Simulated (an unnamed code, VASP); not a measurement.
# How long does r²SCAN take for NaBiCl4?

The system is a crystal of composition NaBiCl4. A relaxation of cell and atoms at the r²SCAN+rVV10 level (6 atoms, 4×4×4 k mesh) needed 4.6 min in the unnamed code, on 2 threads of an AMD EPYC 7R13 (Zen 3).

Starting cell: 6 atoms, space group I-4, edges of 6.417 Å, angles of 108.9°, 108.9° and 110.7°, 33.90 Å³ per atom. Relaxation of cell and atoms, computed with the unnamed code. Settings: plane waves to 500 eV with PAW; a 4×4×4 k mesh; no spin polarisation. r²SCAN+rVV10 took 4.6 min on 2 threads of an AMD EPYC 7R13 (Zen 3). Result: relaxed volume 27.35 Å³/atom, gap 2.83 eV.

The cell is the same as at the start above. Single point with forces and stress, run with VASP 6.6.1. Settings: plane waves to 500 eV with PAW (Bi_d, Cl, Na_pv); a 6×6×6 k mesh; no spin polarisation; PBEsol. Result: gap 2.96 eV, pressure −0.1 GPa, largest force 0.006 eV/Å.

The r²SCAN+rVV10 run was launched with `dft run input.yaml --threads 2 --pin off --max-ram 29491MiB --backend cpu --events-out ev --progress --plain --runs-dir out`.

Each time is the wall time of a single run on a host shared with other jobs, which makes it rough. The unnamed code was a development build of December 2026, and later builds may differ in speed. Gaps are read on the k mesh, which can miss the band edges. The results hold for the settings shown, and need not be converged.
